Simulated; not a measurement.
What PBE and HSE06 cost for Ga15AlN16

The system is a supercell of composition Ga15AlN16 with a charge of −1 per cell. A run at the HSE06 level (32 atoms, 1×1×1 shifted k mesh) took 64 s, on one NVIDIA H100 GPU and 2 threads of an AMD EPYC 7R13 (Zen 3), building on an earlier run. Every run below took under five minutes.

Cell: 32 atoms, edges of 6.437, 6.437 and 10.486 Å, angles of 90°, 90° and 120°, 11.76 Å³ per atom. Single points with forces, computed with an electronic-structure code. Settings: a 1×1×1 shifted k mesh; spin-polarised; total moment held. Hardware for each run: one NVIDIA H100 GPU and 2 threads of an AMD EPYC 7R13 (Zen 3).

Method  Basis        Gap (eV)  Largest force (eV/Å)  Net moment (μB)  Wall time  Notes
PBE     PAW, 550 eV  0.11      0.017                 1.00             33 s
r²SCAN  PAW, 500 eV  0.16      0.076                 1.00             40 s
HSE06   PAW, 420 eV  0.59      0.107                 1.00             64 s       started from an earlier run; also populations, field gradients and analysis of states

No ratio to PBE is drawn for r²SCAN or HSE06, since the runs differ in settings. At one k point in this cell, the results of HSE06 may be off.

Times are wall-clock times, each measured once on a shared host, where other jobs can slow it. Other jobs may have used the GPU too. The times of the program are those of a development build of December 2026. With spin, its times can include a search for a lower state. Gaps lie between the cell's highest filled and lowest empty level on the k mesh. The 1×1×1 mesh is coarse, and a denser one would cost more. Results belong to these settings; their convergence is not shown here.
